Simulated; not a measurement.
# Ga33Sb32: results and run times by method

The system is a supercell of composition Ga33Sb32 with a charge of +3 per cell. A run at the HSE06 level (65 atoms, 1×1×1 shifted k mesh) took 2.4 min, on one NVIDIA H100 GPU and 4 threads of an AMD EPYC 7R13 (Zen 3).

Cell: 65 atoms, edges of 12.227 Å, angles of 90°, 28.12 Å³ per atom. Single point with forces, populations and analysis of states, computed with an electronic-structure code. Settings: plane waves to 420 eV with PAW; a 1×1×1 shifted k mesh; no spin polarisation; symmetry off. HSE06 took 2.4 min on one NVIDIA H100 GPU and 4 threads of an AMD EPYC 7R13 (Zen 3). Result: largest force 0.099 eV/Å.

At one k point in this cell, the results of HSE06 may be off.

Starting cell: 65 atoms, edges of 12.227 Å, angles of 90°, 28.12 Å³ per atom. Its atoms' positions may differ from those above. Relaxation of the atoms, computed with an electronic-structure code. Further output: populations. Settings: plane waves to 420 eV with PAW; a 1×1×1 shifted k mesh; no spin polarisation; symmetry off. PBEsol took 67 s on one NVIDIA H100 GPU and 4 threads of an AMD EPYC 7R13 (Zen 3). Result: gap 0.05 eV.

The HSE06 run was launched with `dft run in.yaml --threads 4 --pin off --max-ram 42750MiB --runs-dir r --events-out ev --progress --plain --backend cuda --devices 0, --max-vram 37GiB`.

Times are wall-clock times, each measured once on a host shared with other jobs, which makes it rough. Other jobs may have used the GPU too. The program was a development build of December 2026, and later builds may differ in speed. Gaps lie between the cell's highest filled and lowest empty level on the k mesh. The results hold for the settings shown, and need not be converged.
